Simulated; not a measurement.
# How long does PBE0 take for C3H4F2N2Si?

C3H4F2N2Si (SMILES N#CC(F)=C[SiH](N)F) has 12 atoms, and is taken here as neutral and with spin multiplicity 3, which need not be its ground state. A run at the PBE0/def2-SVPD level (202 basis functions) needed 6.3 s, on 4 threads of an Arm Neoverse V2. Every run below took under ten seconds.

Neighbour distances include: Si–F 1.63 Å, Si–N 1.70 Å, Si–C 1.87 Å, C–F 1.33 Å. Single point, run with an electronic-structure code. Settings: def2-SVPD (202 functions); unrestricted. PBE0 took 6.3 s on 4 threads of an Arm Neoverse V2. Result: energy −714.37072 hartree.

Another geometry was used too. Neighbour distances include: Si–F 1.61 Å, Si–N 1.70 Å, Si–C 1.89 Å, C–F 1.35 Å. Single point, run with an electronic-structure code. Settings: def2-SVP (136 functions); unrestricted; no search from other starts. r²SCAN-D4 took 3.3 s on 4 threads of an Arm Neoverse V2. Result: energy −714.67286 hartree.

The PBE0/def2-SVPD run was launched with `dft run input.yaml --threads 4 --pin off --max-ram 7830MiB --events-out events.jsonl --progress --plain --runs-dir runs`.

Each time is the wall time of a single run on a shared host, where other jobs can slow it. The program was a development build of December 2026, and later builds may differ in speed. Unless noted, its times include a search for a lower state from other starts. Results belong to these settings; their convergence is not shown here.
